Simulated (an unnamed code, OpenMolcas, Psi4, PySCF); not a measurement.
# The cost of calculations on N2H3

N2H3 has 5 atoms, and is taken here with a charge of +1 and with spin multiplicity 1. A run at the CCSD(T)/def2-TZVP level (80 basis functions) finished in 6.3 s in the unnamed code, on 1 thread of an Arm Neoverse V1.

Neighbour distances: N–N 1.34 Å, N–H 1.01 to 1.02 Å. Single points, computed with the unnamed code. Each run used 1 thread of an Arm Neoverse V1.

| Method | Basis | Energy (hartree) | Correlation energy (hartree) | HOMO–LUMO gap (eV) | Wall time | Notes |
| --- | --- | --- | --- | --- | --- | --- |
| BLYP | def2-TZVP (80 functions) | −110.94893 | – | 3.11 | 2.7 s |  |
| PBE | def2-TZVP (80 functions) | −110.84606 | – | 3.05 | 2.5 s |  |
| r²SCAN | def2-TZVP (80 functions) | −110.90591 | – | 3.64 | 4.5 s |  |
| HF | def2-TZVP (80 functions) | −110.32352 | – | 15.66 | 1.1 s |  |
| B3LYP | def2-TZVP (80 functions) | −110.97140 | – | 5.60 | 2.6 s |  |
| HSE06 | def2-TZVP (80 functions) | −110.83545 | – | 5.37 | 2.9 s |  |
| ωB97M-V | def2-TZVP (80 functions) | −110.92641 | – | 11.25 | 18 s |  |
| B2PLYP | def2-TZVP (80 functions) | −110.88416 | – | – | 5.7 s | 2 frozen orbitals |
| MP2 | def2-TZVP (80 functions) | −110.72193 | −0.39841 | – | 1.3 s | 2 frozen orbitals |
| RPA@PBE | def2-TZVP (80 functions) | −110.94361 | −0.64366 | – | 4.5 s | 2 frozen orbitals |
| CCSD(T) | def2-TZVP (80 functions) | −110.75986 | −0.43634 | – | 6.3 s | 2 frozen orbitals |
| CCSDT | STO-3G (13 functions) | −109.06952 | −0.17111 | – | 0.18 s | 2 frozen orbitals |
| CCSDT(Q) | STO-3G (13 functions) | −109.06997 | −0.17156 | – | 0.38 s | 2 frozen orbitals |
| CCSDTQ | STO-3G (13 functions) | −109.07004 | −0.17164 | – | 2.0 s | 2 frozen orbitals |
| full CI | STO-3G (13 functions) | −109.07011 | – | – | 1.0 s | 2 frozen orbitals |

On like hardware and at like settings, B2PLYP/def2-TZVP took about 2.3 times as long as PBE/def2-TZVP, MP2/def2-TZVP about 0.51 times and RPA@PBE/def2-TZVP about 1.8 times. A ratio under one can come from fewer iterations or a quieter host. No ratio to PBE/def2-TZVP is drawn for some of the others, since the runs differ in settings. MP2/def2-TZVP gives 91 % of the correlation energy of CCSD(T)/def2-TZVP.

The geometry is the same as above. Single points, computed with Psi4 1.11. Settings: def2-TZVP (80 functions). Each run used 1 thread of an Intel Xeon at 2.5 GHz (Skylake/Cascade Lake).

| Method | Energy (hartree) | Correlation energy (hartree) | HOMO–LUMO gap (eV) | Notes |
| --- | --- | --- | --- | --- |
| BLYP | −110.94893 | – | 3.11 |  |
| M06-L | −110.95404 | – | 3.69 |  |
| HF | −110.32352 | – | 15.66 |  |
| ωB97M-V | −110.92641 | – | 11.25 |  |
| B2PLYP | −110.88414 | – | – | 2 frozen orbitals; density fitting for correlation |
| MP2 | −110.72193 | −0.39841 | – | 2 frozen orbitals |
| MP3 | −110.73199 | −0.40847 | – | 2 frozen orbitals |
| CCSD(T) | −110.75986 | −0.43634 | – | 2 frozen orbitals |

MP2 gives 91 % of the correlation energy of CCSD(T).

The geometry is the same as above. Single points, run with PySCF 2.14.0. Settings: STO-3G (13 functions).

| Method | Energy (hartree) | Correlation energy (hartree) | HOMO–LUMO gap (eV) | Hardware | Notes |
| --- | --- | --- | --- | --- | --- |
| PBE | −109.38168 | – | 2.72 | 1 thread, Arm Neoverse V1 |  |
| r²SCAN | −109.45903 | – | 3.37 | 1 thread, Arm Neoverse V1 |  |
| HF | −108.89841 | – | 16.34 | 1 thread, Arm Neoverse V2 |  |
| PBE0 | −109.39359 | – | 6.04 | 1 thread, Arm Neoverse V1 |  |
| B2PLYP | −109.34780 | – | – | 1 thread, Arm Neoverse V1 | 2 frozen orbitals |
| MP2 | −109.03333 | −0.13492 | – | 1 thread, Arm Neoverse V1 | 2 frozen orbitals |
| CISD | −109.05385 | −0.15544 | – | 1 thread, Arm Neoverse V1 | 2 frozen orbitals |
| CCSD(T) | −109.06906 | −0.17065 | – | 1 thread, Arm Neoverse V1 | 2 frozen orbitals |
| CCSDT(Q) | −109.06997 | −0.17156 | – | 1 thread, Arm Neoverse V1 | 2 frozen orbitals |

No ratio to PBE is drawn for the higher levels, because of a very short run. CCSDT(Q) lies 0.91 millihartree below CCSD(T).

The geometry is the same as above. Single points, computed with OpenMolcas 26.06. Each run used 1 thread of an Arm Neoverse V2.

| Method | Basis | Energy (hartree) | Correlation energy (hartree) | HOMO–LUMO gap (eV) | Notes |
| --- | --- | --- | --- | --- | --- |
| PBE | def2-TZVP (80 functions) | −110.84606 | – | 3.05 |  |
| r²SCAN | def2-TZVP (80 functions) | −110.90591 | – | 3.64 |  |
| HF | def2-TZVP (80 functions) | −110.32352 | – | 15.66 |  |
| PBE0 | def2-TZVP (80 functions) | −110.84076 | – | 6.18 |  |
| B2PLYP | def2-TZVP (80 functions) | −110.88416 | – | – | 2 frozen orbitals |
| MP2 | def2-TZVP (80 functions) | −110.72193 | −0.39841 | – | 2 frozen orbitals |
| CISD | STO-3G (13 functions) | −109.05385 | −0.15544 | – | 2 frozen orbitals |
| CCSD(T) | def2-TZVP (80 functions) | −110.75986 | −0.43634 | – | 2 frozen orbitals |

MP2/def2-TZVP gives 91 % of the correlation energy of CCSD(T)/def2-TZVP.

The CCSD(T)/def2-TZVP (unnamed code) run was launched with `dft run input.yaml --threads 1 --pin off --max-ram 3480MiB --events-out events.jsonl --progress --plain --runs-dir runs`.

Each time is the wall time of a single run on a shared host, where other jobs can slow it. The times of the unnamed code are those of a development build of December 2026. Unless noted, its times include a search for a lower state from other starts. Results belong to these settings; their convergence is not shown here.
